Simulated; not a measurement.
# Timings for CH10F2O2Si2: PBE, CCSD(T) and more

CH10F2O2Si2 has 17 atoms, and is taken here as neutral and with spin multiplicity 1. A run at the CCSD(T)/def2-TZVPP level (379 basis functions) took 16 s, on one NVIDIA H100 GPU and 4 threads of an AMD EPYC 7R13 (Zen 3). Every run below took under a minute.

Neighbour distances include: Si–Si 2.57 Å, Si–F 1.63 to 1.65 Å, Si–O 1.78 Å, Si–C 1.86 Å. No bond of normal length joins CH7F2OSi2 and H3O, which come within 1.49 Å. The geometry comes from a search for a transition state. Single points, run with an electronic-structure code.

| Method | Basis | Energy (hartree) | Correlation energy (hartree) | HOMO–LUMO gap (eV) | Wall time | Hardware | Notes |
| --- | --- | --- | --- | --- | --- | --- | --- |
| LDA | def2-TZVPP (379 functions) | −968.46951 | – | – | 7.5 s | 1 × NVIDIA H100 + 4 threads, AMD EPYC 7R13 (Zen 3) |  |
| PBE-D4 | def2-TZVPP (379 functions) | −972.83994 | – | – | 6.5 s | 1 × NVIDIA H100 + 4 threads, AMD EPYC 7R13 (Zen 3) |  |
| B97M-V | def2-TZVPP (379 functions) | −973.27038 | – | – | 9.0 s | 1 × NVIDIA H100 + 4 threads, AMD EPYC 7R13 (Zen 3) |  |
| r²SCAN-D4 | def2-TZVPP (379 functions) | −973.31367 | – | – | 7.0 s | 1 × NVIDIA H100 + 4 threads, AMD EPYC 7R13 (Zen 3) |  |
| HF | STO-3G (53 functions) | −958.05597 | – | – | 0.81 s | 4 threads, AMD EPYC 7R13 (Zen 3) |  |
| B3LYP-D4 | def2-TZVPP (379 functions) | −973.60554 | – | – | 6.5 s | 1 × NVIDIA H100 + 4 threads, AMD EPYC 7R13 (Zen 3) |  |
| PBE0-D4 | def2-TZVPP (379 functions) | −972.89861 | – | 6.63 | 8.0 s | 1 × NVIDIA H100 + 4 threads, AMD EPYC 7R13 (Zen 3) |  |
| ωB97M-V | def2-TZVPP (379 functions) | −973.35943 | – | – | 8.5 s | 1 × NVIDIA H100 + 4 threads, AMD EPYC 7R13 (Zen 3) |  |
| PBE-QIDH | def2-TZVPP (379 functions) | −972.67198 | – | – | 7.5 s | 1 × NVIDIA H100 + 4 threads, AMD EPYC 7R13 (Zen 3) | 15 frozen orbitals |
| MP2 | def2-QZVPP (725 functions) | −972.06136 | −1.61817 | – | 11 s | 1 × NVIDIA H100 + 4 threads, AMD EPYC 7R13 (Zen 3) | 15 frozen orbitals |
| RPA@PBE | def2-TZVPP (379 functions) | −972.68245 | −2.37780 | – | 8.0 s | 1 × NVIDIA H100 + 4 threads, AMD EPYC 7R13 (Zen 3) | 15 frozen orbitals |
| CCSD(T) | def2-TZVPP (379 functions) | −972.00052 | −1.59400 | – | 16 s | 1 × NVIDIA H100 + 4 threads, AMD EPYC 7R13 (Zen 3) | 15 frozen orbitals |

No ratio to PBE-D4/def2-TZVPP is drawn for the higher levels, because of different settings or a GPU on a shared host. A busy host probably lengthened several of these runs.

The CCSD(T)/def2-TZVPP run was launched with `dft run in.yaml --threads 4 --pin off --events-out ev --progress --plain --max-ram 46080MiB --backend cuda --devices 0, --max-vram 37GiB`.

Times are wall-clock times, each measured once on a host shared with other jobs, which makes it rough. Other jobs may have used the GPU too. The program was a development build of December 2026, and later builds may differ in speed. Unless noted, its times include a search for a lower state from other starts. The results hold for the settings shown, and need not be converged.
